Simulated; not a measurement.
# How long does r²SCAN take for SnTe?

The system is a crystal of composition SnTe. A relaxation of cell and atoms at the r²SCAN level (4 atoms, 4×4×4 k mesh) took 26 s, on 1 thread of an Arm Neoverse V2. Every run below took under a minute.

Starting cell: 4 atoms, space group Fd-3m, edges of 5.747 Å, angles of 60°, 33.56 Å³ per atom. Relaxations of cell and atoms, computed with an electronic-structure code. Settings: a 4×4×4 k mesh; no spin polarisation.

| Method | Basis | Relaxed volume (Å³/atom) | Gap (eV) | Wall time | Hardware |
| --- | --- | --- | --- | --- | --- |
| PBE | PAW, 420 eV | 28.48 | none | 12 s | 1 thread, Arm Neoverse V1 |
| r²SCAN | PAW, 500 eV | 28.19 | none | 26 s | 1 thread, Arm Neoverse V2 |

No ratio is drawn from the two times, since the runs differ in hardware and settings.

The r²SCAN run was launched with `dft run input.yaml --threads 1 --pin off --max-ram 3072MiB --backend cpu --events-out ev --progress --plain --runs-dir out`.

Times are wall-clock times, each measured once on a shared host, where other jobs can slow it. The program was a development build of December 2026, and later builds may differ in speed. Results belong to these settings; their convergence is not shown here.
